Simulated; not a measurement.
# GeH4O3ClF: results and run times by method

GeH4O3ClF has 10 atoms, and is taken here as neutral and with spin multiplicity 1. A geometry optimisation at the B3LYP/def2-SVP level (126 basis functions) took 40 s, on 4 threads of an Arm Neoverse V2. Every run below took under five minutes.

Neighbour distances at the start: Ge–F 1.72 Å, Ge–O 1.75 to 1.77 Å, Cl–H 1.33 Å, O–H 0.97 Å. No bond of normal length joins GeH3O3F and HCl, which come within 2.12 Å. Geometry optimisation, run with an electronic-structure code. Settings: def2-SVP (126 functions). B3LYP took 40 s on 4 threads of an Arm Neoverse V2. Result: energy −2864.63551 hartree, dipole 4.16 D.

Neighbour distances at the start: Ge–F 1.71 Å, Ge–O 1.74 to 1.75 Å, Cl–H 1.33 Å, O–H 0.96 to 0.97 Å. No bond of normal length joins GeH3O3F and HCl, which come within 2.11 Å. Geometry optimisation, computed with an electronic-structure code. Settings: def2-SVP (126 functions). PBE0-D4 took 72 s on 4 threads of an Arm Neoverse V1. Result: energy −2863.84953 hartree, dipole 1.86 D.

The B3LYP run was launched with `dft run input.yaml --threads 4 --pin off --max-ram 5120MiB --backend cpu --events-out ev --progress --plain --runs-dir out`.

Times are wall-clock times, each measured once on a shared host, where other jobs can slow it. The program was a development build of December 2026, and later builds may differ in speed. Unless noted, its times include a search for a lower state from other starts. Results belong to these settings; their convergence is not shown here.
